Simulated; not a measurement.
C5H8BCl: results and run times by method

C5H8BCl (SMILES CCC#CCBCl) has 15 atoms, and is taken here as neutral and with spin multiplicity 1. A run at the r²SCAN-D4/def2-SVP level (142 basis functions) took 1.8 s, on 4 threads of an Arm Neoverse V1.

Neighbour distances include: B–Cl 1.70 Å, C–C 1.20 to 1.53 Å, B–C 1.58 Å, C–H 1.09 to 1.10 Å. Single points, computed with an electronic-structure code. Each one ran with 4 threads of an Arm Neoverse V1.

Method     Basis                     Energy (hartree)  Wall time  Notes
r²SCAN-D4  def2-SVP (142 functions)  −679.89373        1.8 s      no search from other starts
HF         STO-3G (47 functions)     −670.61211        0.18 s

No cost ratio is given, since the runs differ in settings.

The r²SCAN-D4/def2-SVP run was launched with:
    dft run input.yaml --threads 4 --pin off --max-ram 7830MiB --events-out events.jsonl --progress --plain --runs-dir runs

Times are wall-clock times, each measured once on a shared host, where other jobs can slow it. The program was a development build of December 2026, and later builds may differ in speed. Unless noted, its times include a search for a lower state from other starts. Results belong to these settings; their convergence is not shown here.
